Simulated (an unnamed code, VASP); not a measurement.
What PBE and r²SCAN cost for TlIn

The system is a crystal of composition TlIn. A run at the r²SCAN level (2 atoms, 9×9×9 k mesh) took 2.8 min in VASP, with 1 MPI rank on an Intel Xeon Platinum 8481C (Sapphire Rapids).

Starting cell: 2 atoms, space group Fm-3m, edges of 4.313 Å, angles of 60°, 28.37 Å³ per atom. Relaxation of cell and atoms, run with the unnamed code. Settings: plane waves to 420 eV with PAW; a 6×6×6 k mesh; no spin polarisation; PBE. Result: relaxed volume 31.73 Å³/atom, no gap.

Another cell: 2 atoms, space group Fm-3m, edges of 4.441 Å, angles of 60°, 30.96 Å³ per atom. Single point, run with VASP 6.6.1. Settings: plane waves to 550 eV with PAW (In_d, Tl_d); a 9×9×9 k mesh; no spin polarisation. r²SCAN took 2.8 min with 1 MPI rank on an Intel Xeon Platinum 8481C (Sapphire Rapids). Result: no gap, pressure −0.8 GPa.

The time of r²SCAN includes a first step with PBE, which took 34 s.

Each step of the r²SCAN run was launched with:
    mpirun -np 1 vasp_std > vasp.out

Each time is the wall time of a single run on a shared host, where other jobs can slow it. The unnamed code was a development build of December 2026. The results hold for the settings shown, and need not be converged.
